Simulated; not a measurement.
# AgSi215: results and run times by method

The system is a supercell of composition AgSi215 with a charge of −1 per cell. A run at the HSE06 level (216 atoms, 1×1×1 shifted k mesh) took 8.1 min, on one NVIDIA GB200 GPU and 8 threads of an Arm Neoverse V2. Every run below took under ten minutes.

Cell: 216 atoms, edges of 16.298 Å, angles of 90°, 20.04 Å³ per atom. Single point with forces, populations and analysis of states, computed with an electronic-structure code. Settings: plane waves to 420 eV with PAW; a 1×1×1 shifted k mesh; spin-polarised; symmetry off. HSE06 took 8.1 min on one NVIDIA GB200 GPU and 8 threads of an Arm Neoverse V2. Result: largest force 0.256 eV/Å.

At one k point in this cell, the results of HSE06 may be off.

Starting cell: 216 atoms, edges of 16.298 Å, angles of 90°, 20.04 Å³ per atom. Its atoms' positions may differ from those above. Relaxation of the atoms, computed with an electronic-structure code. Further output: populations. Settings: plane waves to 420 eV with PAW; a 1×1×1 shifted k mesh; spin-polarised; symmetry off. PBEsol took 20 s on one NVIDIA GB200 GPU and 8 threads of an Arm Neoverse V2. Result: gap 0.20 eV, net moment 2.00 μB.

The HSE06 run was launched with `dft run in.yaml --threads 8 --pin off --max-ram 118750MiB --runs-dir r --events-out ev --progress --plain --backend cuda --devices 0, --max-vram 170GiB`.

Times are wall-clock times, each measured once on a host shared with other jobs, which makes it rough. Other jobs may have used the GPU too. The program was a development build of December 2026, and later builds may differ in speed. With spin, its times can include a search for a lower state. Gaps lie between the cell's highest filled and lowest empty level on the k mesh. The results hold for the settings shown, and need not be converged.
